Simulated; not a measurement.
# Mg2Ga3AlO8: results and run times by method

The system is a periodic cell of composition Mg2Ga3AlO8. A run at the r²SCAN level (56 atoms, 1×1×1 shifted k mesh) needed 8.7 s, on one NVIDIA H100 GPU and 2 threads of an AMD EPYC 7R13 (Zen 3). Every run below took under a minute.

Cell: 56 atoms, space group P-43m, edges of 8.298 Å, angles of 90°, 10.20 Å³ per atom. Single point with forces, populations and analysis of states, computed with an electronic-structure code. Settings: plane waves to 500 eV with PAW; a 1×1×1 shifted k mesh; no spin polarisation; symmetry off. r²SCAN took 8.7 s on one NVIDIA H100 GPU and 2 threads of an AMD EPYC 7R13 (Zen 3). Result: gap 5.43 eV, largest force 0.084 eV/Å.

Starting cell: 56 atoms, space group P1, edges of 8.296 Å, angles of 90°, 10.20 Å³ per atom. Relaxation of the atoms and part of the cell, computed with an electronic-structure code. Further output: populations. Settings: plane waves to 420 eV with PAW; a 1×1×1 shifted k mesh; no spin polarisation; symmetry off. PBEsol took 18 s on one NVIDIA H100 GPU and 2 threads of an AMD EPYC 7R13 (Zen 3). Result: relaxed volume 10.20 Å³/atom, gap 4.66 eV.

The r²SCAN run was launched with `dft run in.yaml --threads 2 --pin off --max-ram 20900MiB --runs-dir r --events-out ev --progress --plain --backend cuda --devices 0, --max-vram 18GiB`.

Each time is the wall time of a single run on a host shared with other jobs, which makes it rough. Other jobs may have used the GPU too. The program was a development build of December 2026, and later builds may differ in speed. Gaps are read on the k mesh, which can miss the band edges. The 1×1×1 mesh is coarse, and a denser one would cost more. Results belong to these settings; their convergence is not shown here.
